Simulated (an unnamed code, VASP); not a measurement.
# What PBE and B3LYP cost for NiO

The system is a crystal of composition NiO. A run at the B3LYP level (2 atoms, 5×5×5 k mesh) finished in 27 s in the unnamed code, on 2 threads of an Intel Xeon Platinum 8259CL (Cascade Lake).

Cell: 2 atoms, space group F-43m, edges of 3.169 Å, angles of 60°, 11.25 Å³ per atom. Single points with forces and stress, computed with the unnamed code. Settings: spin-polarised.

| Method | Basis | k mesh | Gap (eV) | Pressure (GPa) | Net moment (μB) | Wall time | Hardware | Notes |
| --- | --- | --- | --- | --- | --- | --- | --- | --- |
| BLYP | PAW, 420 eV | 7×7×7 | none | 5.5 | 1.88 | 3.7 s | 2 threads, Arm Neoverse V2 | also bands on a path |
| PBE | PAW, 420 eV | 7×7×7 | none | −0.3 | 1.89 | 3.6 s | 2 threads, Arm Neoverse V2 | also bands on a path |
| r²SCAN | PAW, 500 eV | 7×7×7 | none | −4.6 | 2.00 | 9.8 s | 2 threads, Arm Neoverse V2 | also bands on a path, fields on a grid and band characters |
| HF | PAW, 420 eV | 5×5×5 | 4.80 | −2.8 | 2.00 | 34 s | 1 × NVIDIA H100 + 2 threads, AMD EPYC 7R13 (Zen 3) |  |
| B3LYP | PAW, 420 eV | 5×5×5 | none | 1.3 | 2.00 | 27 s | 2 threads, Intel Xeon Platinum 8259CL (Cascade Lake) |  |
| HSE06 | PAW, 420 eV | 5×5×5 | none | −3.9 | 2.00 | 75 s | 1 × NVIDIA H100 + 2 threads, AMD EPYC 7R13 (Zen 3) | also bands on a path |
| PBE0 | PAW, 420 eV | 5×5×5 | none | −4.2 | 2.00 | 36 s | 2 threads, Intel Xeon Platinum 8259CL (Cascade Lake) |  |

No ratio to PBE is drawn for the higher levels, since the runs differ in hardware or settings.

The cell is the same as above. Single points with populations, run with VASP 6.6.1. Settings: plane waves to 520 eV with PAW (Ni, O); spin-polarised.

| Method | k mesh | Gap (eV) | Pressure (GPa) | Net moment (μB) | Notes |
| --- | --- | --- | --- | --- | --- |
| PBE | 7×7×7 | none | −0.1 | 1.86 | also fields on a grid |
| r²SCAN | 7×7×7 | none | −4.6 | 2.00 | also bands on a path |
| HF | 5×5×5 | 4.82 | −3.4 | 2.00 |  |
| HSE06 | 5×5×5 | none | −3.3 | 2.00 |  |

The starting cell is the same as above. Relaxations of cell and atoms, computed with the unnamed code. Settings: plane waves to 420 eV with PAW; spin-polarised.

| Method | k mesh | Relaxed volume (Å³/atom) | Gap (eV) | Net moment (μB) | Wall time | Hardware | Notes |
| --- | --- | --- | --- | --- | --- | --- | --- |
| PBE | 22×22×22 | 11.25 | none | 1.91 | 3.1 min | 1 thread, AMD EPYC 7R43 (Zen 3) | also populations |
| HSE06 | 5×5×5 | 10.98 | none | 2.00 | 97 s | 1 × NVIDIA H100 + 2 threads, AMD EPYC 7R13 (Zen 3) |  |

No cost ratio is given, since the runs differ in hardware and settings.

Starting cell: 2 atoms, space group F-43m, edges of 2.916 Å, angles of 60°, 8.77 Å³ per atom. Relaxations of cell and atoms, run with VASP 6.6.1. Further output: populations. Settings: plane waves to 600 eV with PAW (Ni, O); an 11×11×11 k mesh; spin-polarised.

| Method | Relaxed volume (Å³/atom) | Gap (eV) | Net moment (μB) |
| --- | --- | --- | --- |
| PBE | 11.27 | none | 1.93 |
| r²SCAN | 10.92 | none | 2.00 |

The cell relaxes to 10.92 Å³ per atom with r²SCAN, against 11.27 with PBE.

The B3LYP run was launched with `dft run input.yaml --threads 2 --pin off --max-ram 5632MiB --backend cpu --events-out ev --progress --plain --runs-dir out`.

Each time is the wall time of a single run on a host shared with other jobs, which makes it rough. Other jobs may have used the GPU too. The times of the unnamed code are those of a development build of December 2026. With spin, its times can include a search for a lower state. Gaps are read on the k mesh, which can miss the band edges. The 5×5×5 mesh is coarse, and a denser one would cost more. Some runs may not have reached the lowest state. The results hold for the settings shown, and need not be converged.
